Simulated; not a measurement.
What r²SCAN and CCSD(T) cost for C5H5BrN2

C5H5BrN2 (SMILES Cc1cnc(Br)cn1) has 13 atoms, and is taken here as neutral and with spin multiplicity 1. A run at the CCSD(T)/def2-SVP level (155 basis functions) needed 71 s, on 4 threads of an Arm Neoverse V1. Every run below took under five minutes.

Neighbour distances: C–Br 1.91 Å, C–N 1.32 to 1.34 Å, C–C 1.40 to 1.50 Å, C–H 1.09 to 1.10 Å. Single points, run with an electronic-structure code. Each run used 4 threads of an Arm Neoverse V1.

Method   Basis                       Energy (hartree)  Correlation energy (hartree)  Wall time  Notes
MP2      def2-TZVPP (335 functions)  −2875.12520       −1.46602                      15 s       16 frozen orbitals
CCSD(T)  def2-SVP (155 functions)    −2874.29678       −1.29007                      71 s       16 frozen orbitals

No cost ratio is given, since the runs differ in settings.

Another geometry was used too. Neighbour distances: C–Br 1.90 Å, C–N 1.32 to 1.33 Å, C–C 1.39 to 1.49 Å, C–H 1.08 to 1.09 Å. Single point, computed with an electronic-structure code. Settings: def2-SVP (155 functions); no search from other starts. r²SCAN-D4 took 2.8 s on 4 threads of an Arm Neoverse V1. Result: energy −2876.48020 hartree.

The CCSD(T)/def2-SVP run was launched with:
    dft run input.yaml --threads 4 --pin off --max-ram 7830MiB --events-out events.jsonl --progress --plain --runs-dir runs

Each time is the wall time of a single run on a shared host, where other jobs can slow it. The program was a development build of December 2026, and later builds may differ in speed. Unless noted, its times include a search for a lower state from other starts. Results belong to these settings; their convergence is not shown here.
